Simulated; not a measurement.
# What PBEsol and HSE06 cost for MgGa48N48

The system is a supercell of composition MgGa48N48 with a charge of −1 per cell. A run at the HSE06 level (97 atoms, 1×1×1 shifted k mesh) needed 75 s, on one NVIDIA GB200 GPU and 8 threads of an Arm Neoverse V2.

Cell: 97 atoms, edges of 9.548, 11.025 and 10.371 Å, angles of 90°, 11.26 Å³ per atom. Single point with forces, populations and analysis of states, run with an electronic-structure code. Settings: plane waves to 420 eV with PAW; a 1×1×1 shifted k mesh; spin-polarised; symmetry off. HSE06 took 75 s on one NVIDIA GB200 GPU and 8 threads of an Arm Neoverse V2. Result: gap 0.35 eV, largest force 0.146 eV/Å, net moment 1.00 μB.

At one k point in this cell, the results of HSE06 may be off.

Starting cell: 97 atoms, edges of 9.548, 11.025 and 10.371 Å, angles of 90°, 11.26 Å³ per atom. Its atoms' positions may differ from those above. Relaxation of the atoms, computed with an electronic-structure code. Further output: populations. Settings: plane waves to 420 eV with PAW; a 1×1×1 shifted k mesh; spin-polarised; symmetry off. PBEsol took 10 s on one NVIDIA GB200 GPU and 8 threads of an Arm Neoverse V2. Result: gap 0.06 eV, net moment 0.91 μB.

The HSE06 run was launched with `dft run in.yaml --threads 8 --pin off --max-ram 118750MiB --runs-dir r --events-out ev --progress --plain --backend cuda --devices 0, --max-vram 170GiB`.

Times are wall-clock times, each measured once on a host shared with other jobs, which makes it rough. Other jobs may have used the GPU too. The program was a development build of December 2026, and later builds may differ in speed. With spin, its times can include a search for a lower state. Gaps lie between the cell's highest filled and lowest empty level on the k mesh. Results belong to these settings; their convergence is not shown here.
